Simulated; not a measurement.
# HfGe: results and run times by method

HfGe has 2 atoms, and is taken here with a charge of +1 and with spin multiplicity 8, which need not be its ground state. A run at the CCSDTQ/def2-SVP level (64 basis functions) finished in 48 s, on one NVIDIA H100 GPU and 2 threads of an AMD EPYC 7R13 (Zen 3). Every run below took under a minute.

Neighbour distances: Hf–Ge 2.57 Å. Single points, run with an electronic-structure code. Settings: core potential.

| Method | Basis | Energy (hartree) | Correlation energy (hartree) | Wall time | Hardware | Notes |
| --- | --- | --- | --- | --- | --- | --- |
| PBE | def2-TZVPP (104 functions) | −2124.02044 | – | 7.5 s | 1 × NVIDIA H100 + 2 threads, AMD EPYC 7R13 (Zen 3) | unrestricted |
| r²SCAN | def2-TZVPP (104 functions) | −2124.35733 | – | 12 s | 1 × NVIDIA H100 + 2 threads, AMD EPYC 7R13 (Zen 3) | unrestricted; also forces |
| HF | def2-TZVPP (104 functions) | −2122.32934 | – | 19 s | 1 thread, AMD EPYC 7R13 (Zen 3) | unrestricted |
| B3LYP | def2-TZVPP (104 functions) | −2124.36491 | – | 12 s | 1 × NVIDIA H100 + 2 threads, AMD EPYC 7R13 (Zen 3) | unrestricted |
| HSE06 | def2-TZVPP (104 functions) | −2124.05877 | – | 12 s | 1 × NVIDIA H100 + 2 threads, AMD EPYC 7R13 (Zen 3) | unrestricted |
| ωB97M-V | def2-TZVPP (104 functions) | −2124.12401 | – | 7.0 s | 1 × NVIDIA H100 + 2 threads, AMD EPYC 7R13 (Zen 3) | unrestricted; also forces |
| B2PLYP | def2-TZVPP (104 functions) | −2123.73703 | – | 5.0 s | 1 × NVIDIA H100 + 2 threads, AMD EPYC 7R13 (Zen 3) | 18 frozen orbitals; unrestricted |
| RPA@PBE | def2-TZVPP (104 functions) | −2122.46736 | −0.17080 | 8.0 s | 1 × NVIDIA H100 + 2 threads, AMD EPYC 7R13 (Zen 3) | 18 frozen orbitals; unrestricted |
| CCSD(T) | def2-TZVPP (104 functions) | −2122.38631 | −0.05694 | 19 s | 1 × NVIDIA H100 + 2 threads, AMD EPYC 7R13 (Zen 3) | 18 frozen orbitals; unrestricted; also forces |
| CCSDT(Q) | def2-TZVPP (104 functions) | −2122.38683 | −0.05746 | 22 s | 1 × NVIDIA H100 + 2 threads, AMD EPYC 7R13 (Zen 3) | 18 frozen orbitals; unrestricted |
| CCSDTQ | def2-SVP (64 functions) | −2122.09153 | −0.04488 | 48 s | 1 × NVIDIA H100 + 2 threads, AMD EPYC 7R13 (Zen 3) | 18 frozen orbitals; restricted open-shell |

No ratio to PBE/def2-TZVPP is drawn for the higher levels, because of different settings or searches for a lower state. CCSDT(Q)/def2-TZVPP lies 0.52 millihartree below CCSD(T)/def2-TZVPP.

The CCSDTQ/def2-SVP run was launched with `dft run in.yaml --threads 2 --pin off --events-out ev --progress --plain --max-ram 49920MiB --backend cuda --devices 0, --max-vram 37GiB`.

Times are wall-clock times, each measured once on a host shared with other jobs, which makes it rough. Other jobs may have used the GPU too. The program was a development build of December 2026, and later builds may differ in speed. Unless noted, its times include a search for a lower state from other starts. Results belong to these settings; their convergence is not shown here.
